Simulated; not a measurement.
# Timings for OsSe2: PBE and r²SCAN

The system is a crystal of composition OsSe2. A run at the r²SCAN level (3 atoms, 10×10×6 k mesh) needed 37 s, on 2 threads of an Arm Neoverse V2. Every run below took under a minute.

Cell: 3 atoms, space group P-3m1, edges of 3.655, 3.655 and 5.520 Å, angles of 90°, 90° and 120°, 21.28 Å³ per atom. Single points with forces and stress, run with an electronic-structure code. Settings: a 10×10×6 k mesh. Each run used 2 threads of an Arm Neoverse V2.

| Method | Basis | Gap (eV) | Pressure (GPa) | Largest force (eV/Å) | Net moment (μB) | Wall time | Notes |
| --- | --- | --- | --- | --- | --- | --- | --- |
| PBE | PAW, 420 eV | none | −0.4 | 0.129 | – | 2.6 s | no spin polarisation |
| r²SCAN | PAW, 500 eV | none | −1.5 | 0.012 | 1.21 | 37 s | spin-polarised; also populations and fields on a grid |

No cost ratio is given, since the runs differ in settings.

The r²SCAN run was launched with `dft run input.yaml --threads 2 --pin off --max-ram 2662MiB --backend cpu --events-out ev --progress --plain --runs-dir out`.

Times are wall-clock times, each measured once on a host shared with other jobs, which makes it rough. The program was a development build of December 2026, and later builds may differ in speed. With spin, its times can include a search for a lower state. The results hold for the settings shown, and need not be converged.
